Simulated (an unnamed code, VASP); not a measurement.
# Timings for WS2: PBE and more

The system is a slab of composition WS2.

Cell: 3 atoms, edges of 3.180, 3.180 and 30.833 Å, angles of 90°, 90° and 120°. Single points with forces and stress, computed with the unnamed code. Settings: no spin polarisation.

| Method | Basis | k mesh | Gap (eV) | Largest force (eV/Å) | Wall time | Hardware | Notes |
| --- | --- | --- | --- | --- | --- | --- | --- |
| PBE | PAW, 420 eV | 12×12×1 | 1.81 | 0.280 | 8.2 s | 4 threads, Arm Neoverse N1 | also bands on a path |
| r²SCAN | PAW, 500 eV | 6×6×1 | 1.90 | 0.001 | 3.6 s | 4 threads, Arm Neoverse V1 |  |
| HF | PAW, 420 eV | 6×6×1 | 6.35 | 0.181 | 2.5 min | 4 threads, Arm Neoverse N1 | also bands on a path |
| HSE06 | PAW, 420 eV | 6×6×1 | 2.29 | 0.200 | 53 s | 4 threads, Arm Neoverse V2 | also bands on a path |
| PBE0 | PAW, 420 eV | 6×6×1 | 2.95 | 0.188 | 1.8 min | 4 threads, Arm Neoverse N1 | also bands on a path |
| PBE0 | PAW, 420 eV | 6×6×1 | 2.95 | 0.188 | 28 s | 1 × NVIDIA H100 + 2 threads, AMD EPYC 7R13 (Zen 3) | also bands on a path |

At the same numerical settings on the same kind of machine, PBE0 (CPU) took about 0.73 times as long as HF. A ratio under one can come from fewer iterations or a quieter host. No ratio to HF is drawn for HSE06 or PBE0 (GPU), since the runs differ in hardware.

Another structure of this composition: 3 atoms, edges of 3.180, 3.180 and 19.273 Å, angles of 90°, 90° and 120°. Single point, computed with VASP 6.6.1. Settings: plane waves to 500 eV with PAW (S_GW, W_sv_GW); a 6×6×1 k mesh; no spin polarisation. G₀W₀@PBE (73 bands; screening to 60 eV; PRECFOCK = Fast) result: gap 2.83 eV.

The 2.83 eV of G₀W₀@PBE is a quasiparticle gap; its starting point has 1.84 eV.

Starting cell: 3 atoms, edges of 3.180, 3.180 and 30.833 Å, angles of 90°, 90° and 120°. Relaxation of the atoms and part of the cell, computed with the unnamed code. Settings: plane waves to 420 eV with PAW; a 6×6×1 k mesh; no spin polarisation. HSE06 took 4.8 min on 4 threads of an Arm Neoverse N1. Result: gap 2.38 eV.

Another structure of this composition, at the start: 3 atoms, edges of 3.188, 3.188 and 26.285 Å, angles of 90°, 90° and 120°. Relaxations of the atoms and part of the cell, computed with the unnamed code. Settings: a 12×12×1 k mesh; no spin polarisation. Each run used 2 threads of an Intel Xeon at 2.6 GHz (Ice Lake).

| Method | Basis | Gap (eV) | Wall time |
| --- | --- | --- | --- |
| PBE-D3(BJ) | PAW (an earlier set), 420 eV | 1.92 | 58 s |
| r²SCAN | PAW (an earlier set), 500 eV | 1.90 | 2.4 min |

No ratio is drawn from the two times, since the runs differ in settings.

Each step of the G₀W₀@PBE run was launched with `mpirun -np 1 vasp_std > vasp.out`.

Each time is the wall time of a single run on a shared host, where other jobs can slow it. Other jobs may have used the GPU too. The times of the unnamed code are those of a development build of December 2026. Gaps lie between the cell's highest filled and lowest empty level on the k mesh. The results hold for the settings shown, and need not be converged.
